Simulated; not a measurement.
# How long does r²SCAN take for C2H8NaOSi?

C2H8NaOSi has 13 atoms, and is taken here with a charge of +1 and with spin multiplicity 1. A run at the r²SCAN-D4/def2-SVP level (115 basis functions) took 3.3 s, on 2 threads of an Arm Neoverse V1. Every run below took under ten seconds.

Neighbour distances include: Na–Si 3.41 Å, Si–C 1.91 Å, Na–O 2.04 Å, Na–C 3.02 Å. Single points, computed with an electronic-structure code. Each one ran with 2 threads of an Arm Neoverse V1.

| Method | Basis | Energy (hartree) | Wall time | Notes |
| --- | --- | --- | --- | --- |
| r²SCAN-D4 | def2-SVP (115 functions) | −607.44641 | 3.3 s | no search from other starts |
| HF | STO-3G (41 functions) | −598.76237 | 0.20 s |  |

No ratio is drawn from the two times, since the runs differ in settings.

The r²SCAN-D4/def2-SVP run was launched with `dft run input.yaml --threads 2 --pin off --max-ram 4350MiB --events-out events.jsonl --progress --plain --runs-dir runs`.

Times are wall-clock times, each measured once on a host shared with other jobs, which makes it rough. The program was a development build of December 2026, and later builds may differ in speed. Unless noted, its times include a search for a lower state from other starts. The results hold for the settings shown, and need not be converged.
